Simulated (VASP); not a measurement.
# What PBE and r²SCAN cost for Be

The system is a periodic cell of composition Be. A run at the r²SCAN level (36 atoms, 2×2×2 k mesh) took 19 min in VASP, with 1 MPI rank on an Intel Xeon Platinum 8488C (Sapphire Rapids).

Cell: 36 atoms, space group P1, edges of 7.198, 7.198 and 7.519 Å, angles of 90°, 90° and 120°, 9.37 Å³ per atom. Single point with forces, stress and fields on a grid, run with VASP 6.6.1. Settings: plane waves to 520 eV with PAW (Be); a 2×2×2 k mesh; no spin polarisation. PBE took 2.8 min with 1 MPI rank on an Intel Xeon 6975P-C (Granite Rapids). Result: no gap, pressure −0.1 GPa, largest force 3.887 eV/Å.

The forces show that the atoms are well away from equilibrium.

Cell: 36 atoms, space group P1, edges of 7.198, 7.198 and 7.519 Å, angles of 90°, 90° and 120°, 9.37 Å³ per atom. Its atoms' positions may differ from those above. Single point with forces and stress, run with VASP 6.6.1. Settings: plane waves to 520 eV with PAW (Be); a 2×2×2 k mesh; no spin polarisation. r²SCAN took 19 min with 1 MPI rank on an Intel Xeon Platinum 8488C (Sapphire Rapids). Result: no gap, pressure −1.0 GPa, largest force 5.393 eV/Å.

The forces show that the atoms are well away from equilibrium. The time of r²SCAN includes a first step with PBE, which took 6.3 min.

Each step of the r²SCAN run was launched with `mpirun -np 1 vasp_std > vasp.out`.

Times are wall-clock times, each measured once on a host shared with other jobs, which makes it rough. The 2×2×2 mesh is coarse, and a denser one would cost more. Results belong to these settings; their convergence is not shown here.
